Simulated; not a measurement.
# What r²SCAN and PBE0 cost for HfH2Se2Cl2

HfH2Se2Cl2 (SMILES [Cl][Hf]([Cl])([SeH])[SeH]) has 7 atoms, and is taken here as neutral and with spin multiplicity 3, which need not be its ground state. A run at the PBE0/def2-SVPD level (187 basis functions) finished in 53 s, on 2 threads of an Intel Xeon Platinum 8488C (Sapphire Rapids).

Neighbour distances: Hf–Se 2.54 to 2.55 Å, Hf–Cl 2.33 to 2.34 Å, Se–H 1.48 Å. Single point, computed with an electronic-structure code. Settings: def2-SVPD (187 functions); unrestricted; core potential. PBE0 took 53 s on 2 threads of an Intel Xeon Platinum 8488C (Sapphire Rapids). Result: energy −5771.10431 hartree.

Another geometry was used too. Neighbour distances: Hf–Se 2.51 to 2.52 Å, Hf–Cl 2.25 to 2.26 Å, Se–H 1.42 to 1.43 Å. Single point, run with an electronic-structure code. Settings: def2-SVP (142 functions); unrestricted; no search from other starts; core potential. r²SCAN-D4 took 6.3 s on 2 threads of an Intel Xeon Platinum 8488C (Sapphire Rapids). Result: energy −5771.93221 hartree.

The PBE0/def2-SVPD run was launched with `dft run input.yaml --threads 2 --pin off --max-ram 6090MiB --events-out events.jsonl --progress --plain --runs-dir runs`.

Each time is the wall time of a single run on a shared host, where other jobs can slow it. The times of the program are those of a development build of December 2026. Unless noted, its times include a search for a lower state from other starts. Results belong to these settings; their convergence is not shown here.
